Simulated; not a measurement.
# What HF and r²SCAN cost for CHClISi

CHClISi (SMILES Cl[SiH]=[C]I) has 5 atoms, and is taken here as neutral and with spin multiplicity 2. A run at the r²SCAN-D4/def2-SVP level (81 basis functions) finished in 9.3 s, on 1 thread of an Arm Neoverse V2. Every run below took under ten seconds.

Neighbour distances: C–I 2.12 Å, Si–Cl 2.02 Å, Si–C 1.79 Å, Si–H 1.45 Å. Single points, run with an electronic-structure code. Settings: unrestricted. Each run used 1 thread of an Arm Neoverse V2.

| Method | Basis | Energy (hartree) | Wall time | Notes |
| --- | --- | --- | --- | --- |
| r²SCAN-D4 | def2-SVP (81 functions) | −1085.77608 | 9.3 s | no search from other starts; core potential |
| HF | STO-3G (51 functions) | −7628.76915 | 6.0 s |  |

No ratio is drawn from the two times, since the runs differ in settings. ⟨S²⟩ of the unrestricted determinant reaches 1.50, against 0.75 for a pure spin state.

The r²SCAN-D4/def2-SVP run was launched with `dft run input.yaml --threads 1 --pin off --max-ram 2610MiB --events-out events.jsonl --progress --plain --runs-dir runs`.

Times are wall-clock times, each measured once on a shared host, where other jobs can slow it. The program was a development build of December 2026, and later builds may differ in speed. Unless noted, its times include a search for a lower state from other starts. Results belong to these settings; their convergence is not shown here.
